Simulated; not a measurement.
# How long does CCSD(T) take for CH6BGaZn?

CH6BGaZn (SMILES B[CH2][Zn][GaH2]) has 10 atoms, and is taken here as neutral and with spin multiplicity 1. A run at the CCSD(T)/def2-TZVPP level (258 basis functions) took 3.6 min, on 4 threads of an Arm Neoverse V2. Every run below took under five minutes.

Neighbour distances include: Zn–Ga 2.45 Å, Zn–C 2.03 Å, B–C 1.49 Å, Ga–H 1.58 Å. Single points, run with an electronic-structure code. Each run used 4 threads of an Arm Neoverse V2.

| Method | Basis | Energy (hartree) | Correlation energy (hartree) | HOMO–LUMO gap (eV) | Dipole (D) | Wall time | Notes |
| --- | --- | --- | --- | --- | --- | --- | --- |
| LDA | def2-TZVPP (258 functions) | −3764.18675 | – | 2.50 | – | 1.5 s |  |
| BLYP-D4 | def2-TZVPP (258 functions) | −3770.93599 | – | 2.48 | – | 2.5 s |  |
| B97M-V | def2-TZVPP (258 functions) | −3770.09968 | – | 2.80 | – | 11 s |  |
| r²SCAN-D4 | def2-TZVPP (258 functions) | −3770.73973 | – | 2.97 | 1.75 | 6.0 s | also forces |
| HSE06-D4 | def2-TZVPP (258 functions) | −3770.21416 | – | 3.51 | – | 4.1 s |  |
| PBE0-D4 | def2-TZVPP (258 functions) | −3770.22170 | – | 4.26 | – | 3.8 s |  |
| r²SCANh-D4 | def2-TZVPP (258 functions) | −3770.71172 | – | 3.58 | – | 6.0 s |  |
| B2PLYP | def2-TZVPP (258 functions) | −3770.09349 | – | – | – | 7.0 s | 20 frozen orbitals |
| MP2 | def2-QZVPP (483 functions) | −3768.49687 | −1.32194 | – | – | 23 s | 20 frozen orbitals |
| RPA@PBE | def2-TZVPP (258 functions) | −3768.52373 | −1.51784 | – | – | 5.5 s | 20 frozen orbitals |
| CCSD(T) | def2-TZVPP (258 functions) | −3768.13258 | −1.04231 | – | – | 3.6 min | 20 frozen orbitals |

With matching settings and hardware, B2PLYP/def2-TZVPP took about 4.8 times as long as LDA/def2-TZVPP, RPA@PBE/def2-TZVPP about 3.8 times and CCSD(T)/def2-TZVPP about 150 times. No ratio to LDA/def2-TZVPP is drawn for r²SCAN-D4/def2-TZVPP or MP2/def2-QZVPP, since the runs differ in settings.

The CCSD(T)/def2-TZVPP run was launched with `dft run in.yaml --threads 4 --pin off --events-out ev --progress --plain --max-ram 10444MiB`.

Each time is the wall time of a single run on a shared host, where other jobs can slow it. The program was a development build of December 2026, and later builds may differ in speed. Unless noted, its times include a search for a lower state from other starts. The results hold for the settings shown, and need not be converged.
